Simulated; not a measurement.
Timings for CH2AlClSi: PBE, CCSD(T) and more

CH2AlClSi has 6 atoms, and is taken here as neutral and with spin multiplicity 1. A run at the CCSD(T)/def2-TZVPP level (185 basis functions) took 33 s, on 2 threads of an Arm Neoverse V2. Every run below took under a minute.

Neighbour distances include: Si–Cl 2.42 Å, Al–Cl 2.57 Å, Al–Si 2.42 Å, C–Cl 1.89 Å. Single points, run with an electronic-structure code. Settings: def2-TZVPP (185 functions). Each one ran with 2 threads of an Arm Neoverse V2.

Method     Energy (hartree)  Correlation energy (hartree)  HOMO–LUMO gap (eV)  Wall time  Notes
PBE-D4     −1030.86452       –                             –                   2.3 s
r²SCAN-D4  −1031.26674       –                             –                   5.5 s
B3LYP-D4   −1031.43847       –                             –                   2.9 s
PBE0-D4    −1030.94707       –                             3.41                3.4 s
ωB97M-V    −1031.30275       –                             –                   11 s
CCSD(T)    −1029.91174       −0.60290                      –                   33 s       16 frozen orbitals

At the same numerical settings on the same kind of machine, r²SCAN-D4 took about 2.4 times as long as PBE-D4, ωB97M-V about 4.6 times and CCSD(T) about 14 times.

The CCSD(T) run was launched with:
    dft run in.yaml --threads 2 --pin off --events-out ev --progress --plain --max-ram 4352MiB

Times are wall-clock times, each measured once on a host shared with other jobs, which makes it rough. The times of the program are those of a development build of December 2026. Unless noted, its times include a search for a lower state from other starts. Results belong to these settings; their convergence is not shown here.
